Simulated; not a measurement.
# Li4S at 6 levels of theory: results, times and hardware

Li4S has 5 atoms, and is taken here as neutral and with spin multiplicity 1. A run at the CCSD(T)/def2-TZVPP level (118 basis functions) needed 3.9 s, on 4 threads of an Arm Neoverse V2, building on an earlier run. Every run below took under ten seconds.

Neighbour distances: Li–S 2.18 to 2.25 Å, Li–Li 2.95 Å. Single points, computed with an electronic-structure code. Settings: no search from other starts; started from an earlier run. Hardware for each run: 4 threads of an Arm Neoverse V2.

| Method | Basis | Energy (hartree) | Correlation energy (hartree) | HOMO–LUMO gap (eV) | Dipole (D) | Wall time | Notes |
| --- | --- | --- | --- | --- | --- | --- | --- |
| PBE-D4 | def2-TZVP (93 functions) | −428.11784 | – | 0.52 | 3.95 | 0.80 s | also forces |
| revPBE-D4 | def2-TZVP (93 functions) | −428.30740 | – | 0.50 | – | 0.70 s |  |
| r²SCAN-D4 | def2-TZVP (93 functions) | −428.32743 | – | 0.60 | – | 1.5 s |  |
| PBE0-D4 | def2-TZVP (93 functions) | −428.16313 | – | 1.23 | – | 0.65 s |  |
| r²SCAN0-D4 | def2-TZVP (93 functions) | −428.32060 | – | 1.29 | – | 1.6 s |  |
| CCSD(T) | def2-TZVPP (118 functions) | −427.83739 | −0.40649 | – | – | 3.9 s | 5 frozen orbitals |

No ratio to PBE-D4/def2-TZVP is drawn for the higher levels, since the runs differ in settings.

The CCSD(T)/def2-TZVPP run was launched with `dft run in.yaml --threads 4 --pin off --events-out ev --progress --plain --max-ram 3916MiB`.

Each time is the wall time of a single run on a host shared with other jobs, which makes it rough. The program was a development build of December 2026, and later builds may differ in speed. The results hold for the settings shown, and need not be converged.
